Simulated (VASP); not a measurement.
# The cost of calculations on WSiN2S

The system is a crystal of composition WSiN2S. A run at the r²SCAN level (5 atoms, 10×10×10 k mesh) finished in 35 min in VASP, with 1 MPI rank on an Intel Xeon.

Cell: 5 atoms, space group P4/mmm, edges of 3.416, 3.416 and 5.953 Å, angles of 90°, 13.90 Å³ per atom. Single points with forces, stress and populations, run with VASP 6.6.1. Settings: a 10×10×10 k mesh; spin-polarised.
- PBE (plane waves to 520 eV with PAW (N, S, Si, W_sv); also fields on a grid): 7.7 min with 1 MPI rank on an AMD EPYC (Zen 5); no gap, pressure −0.7 GPa
- r²SCAN (plane waves to 660 eV with PAW (N, S, Si, W_sv)): 35 min with 1 MPI rank on an Intel Xeon; no gap, pressure −3.9 GPa

No ratio is drawn from the two times, since the runs differ in hardware and settings. The time of r²SCAN includes a first step with PBE, which took 9.0 min.

Each step of the r²SCAN run was launched with `mpirun -np 1 vasp_std > vasp.out`.

Times are wall-clock times, each measured once on a host shared with other jobs, which makes it rough. The results hold for the settings shown, and need not be converged.
